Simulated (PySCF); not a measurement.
# C5H14AlN: results and run times by method

C5H14AlN (SMILES CC[CH2][AlH][N](C)C) has 21 atoms, and is taken here as neutral and with spin multiplicity 1. An NMR calculation at the PBE0/pcSseg-1 level (196 basis functions) finished in 36 s in PySCF, on 1 thread of an Arm Neoverse V1. Every run below took under a minute.

Neighbour distances include: Al–N 1.79 Å, Al–C 1.97 Å, C–N 1.44 Å, C–C 1.52 to 1.53 Å. NMR calculations, run with PySCF 2.14.0 (with in-house routines). Settings: pcSseg-1 (196 functions); density fitting. Each one ran with 1 thread of an Arm Neoverse V1.
- PBE: 49 s; mean C shielding 150.6 ppm, mean H shielding 29.17 ppm, HOMO–LUMO gap 3.89 eV
- PBE0 (also field gradients): 36 s; mean C shielding 156.6 ppm, mean H shielding 29.34 ppm, HOMO–LUMO gap 5.83 eV

No cost ratio is given, since the runs differ in settings.

Each time is the wall time of a single run on a host shared with other jobs, which makes it rough. The results hold for the settings shown, and need not be converged.
